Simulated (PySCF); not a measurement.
C2H5NOSi at 3 levels of theory: results, times and hardware

C2H5NOSi (SMILES [H]N=C[SiH2]C=O) has 10 atoms, and is taken here as neutral and with spin multiplicity 1. A run at the CCSD(T)/ANO-RCC-VDZP level (99 basis functions) took 90 s in PySCF, on 1 thread of an Arm Neoverse V2.

Neighbour distances include: Si–C 1.91 to 1.92 Å, C–O 1.20 Å, C–N 1.26 Å, Si–H 1.46 Å. NMR calculations, run with PySCF 2.14.0 (with in-house routines). Settings: density fitting. Each one ran with 1 thread of an Arm Neoverse V2.

Method   Basis                     Mean C shielding (ppm)  Mean H shielding (ppm)  HOMO–LUMO gap (eV)  Wall time  Notes
HCTH407  STO-3G (34 functions)     89.8                    24.85                   3.08                3.3 s      also field gradients and a triplet excitation
PBE0     pcSseg-1 (117 functions)  −24.9                   22.76                   5.12                6.1 s

No cost ratio is given, since the runs differ in settings.

Neighbour distances include: Si–C 1.91 to 1.92 Å, C–O 1.20 Å, C–N 1.26 Å, Si–H 1.46 Å. Single point, run with PySCF 2.14.0. Settings: ANO-RCC-VDZP (99 functions); sfX2C. CCSD(T) (9 frozen orbitals) took 90 s on 1 thread of an Arm Neoverse V2. Result: energy −498.42205 hartree, correlation energy −0.78738 hartree.

The CCSD(T)/ANO-RCC-VDZP run was launched with:
    OMP_NUM_THREADS=1 python input.py

Each time is the wall time of a single run on a host shared with other jobs, which makes it rough. Results belong to these settings; their convergence is not shown here.
